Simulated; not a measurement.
# C2H4N: results and run times by method

C2H4N has 7 atoms, and is taken here as neutral and with spin multiplicity 2. A run at the CCSD(T)/def2-TZVPP level (149 basis functions) needed 55 s, on 2 threads of an Arm Neoverse V2. Every run below took under a minute.

Neighbour distances: C–N 1.33 to 1.36 Å, N–H 1.02 Å, C–H 1.08 to 1.10 Å. Single points, computed with an electronic-structure code. Settings: def2-TZVPP (149 functions); unrestricted. Hardware for each run: 2 threads of an Arm Neoverse V2.

| Method | Energy (hartree) | Correlation energy (hartree) | Wall time | Notes |
| --- | --- | --- | --- | --- |
| PBE-D4 | −133.10675 | – | 3.1 s |  |
| r²SCAN-D4 | −133.19793 | – | 4.8 s |  |
| B3LYP-D4 | −133.28799 | – | 2.8 s |  |
| PBE0-D4 | −133.11572 | – | 2.9 s |  |
| ωB97M-V | −133.21290 | – | 8.0 s |  |
| CCSD(T) | −132.99044 | −0.55130 | 55 s | 3 frozen orbitals |

No ratio to PBE-D4 is drawn for the higher levels, because of different settings or searches for a lower state.

The CCSD(T) run was launched with `dft run in.yaml --threads 2 --pin off --events-out ev --progress --plain --max-ram 4352MiB`.

Each time is the wall time of a single run on a host shared with other jobs, which makes it rough. The times of the program are those of a development build of December 2026. Unless noted, its times include a search for a lower state from other starts. The results hold for the settings shown, and need not be converged.
